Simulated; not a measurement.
# How long does r²SCAN take for BSiPH3?

BSiPH3 has 6 atoms, and is taken here with a charge of +1 and with spin multiplicity 1. A run at the r²SCAN-D4/def2-SVP level (65 basis functions) finished in 0.69 s, on 2 threads of an Intel Xeon Platinum 8375C (Ice Lake).

Neighbour distances: B–P 1.74 Å, B–Si 1.92 Å, Si–H 1.46 to 1.47 Å, B–H 1.18 Å. Single points, run with an electronic-structure code. Each run used 2 threads of an Intel Xeon Platinum 8375C (Ice Lake).
- r²SCAN-D4 (def2-SVP, 65 functions; no search from other starts): 0.69 s; energy −656.80619 hartree, HOMO–LUMO gap 1.74 eV
- HF (STO-3G, 26 functions): 0.10 s; energy −648.36282 hartree

No ratio is drawn from the two times, since the runs differ in settings.

The r²SCAN-D4/def2-SVP run was launched with `dft run input.yaml --threads 2 --pin off --max-ram 4350MiB --events-out events.jsonl --progress --plain --runs-dir runs`.

Each time is the wall time of a single run on a shared host, where other jobs can slow it. The program was a development build of December 2026, and later builds may differ in speed. Unless noted, its times include a search for a lower state from other starts. The results hold for the settings shown, and need not be converged.
